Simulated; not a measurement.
# The cost of calculations on C6H7NO3Ru

C6H7NO3Ru has 18 atoms, and is taken here as neutral and with spin multiplicity 1. A geometry optimisation at the PBE0/def2-tzvp level (392 basis functions) needed 5.9 min, on 4 threads of an Arm Neoverse N1.

Neighbour distances at the start include: Ru–N 2.16 Å, Ru–C 1.90 to 2.29 Å, C–O 1.15 to 1.16 Å, C–C 1.41 to 1.42 Å. Geometry optimisation, run with an electronic-structure code. Settings: def2-tzvp (392 functions); core potential. PBE0 took 5.9 min on 4 threads of an Arm Neoverse N1. Result: energy −607.87809 hartree, dipole 1.24 D.

Neighbour distances at the start include: Ru–N 2.00 Å, Ru–C 1.87 to 2.24 Å, C–O 1.13 to 1.14 Å, C–C 1.40 Å. Geometry optimisation, computed with an electronic-structure code. Settings: def2-tzvp (392 functions); core potential. PBE took 3.7 min on 4 threads of an Arm Neoverse N1. Result: energy −607.94349 hartree, dipole 1.23 D.

The PBE0 run was launched with `dft run input.yaml --threads 4 --pin off --max-ram 6144MiB --backend cpu --events-out ev --progress --plain --runs-dir out`.

Each time is the wall time of a single run on a host shared with other jobs, which makes it rough. The program was a development build of December 2026, and later builds may differ in speed. Unless noted, its times include a search for a lower state from other starts. Results belong to these settings; their convergence is not shown here.
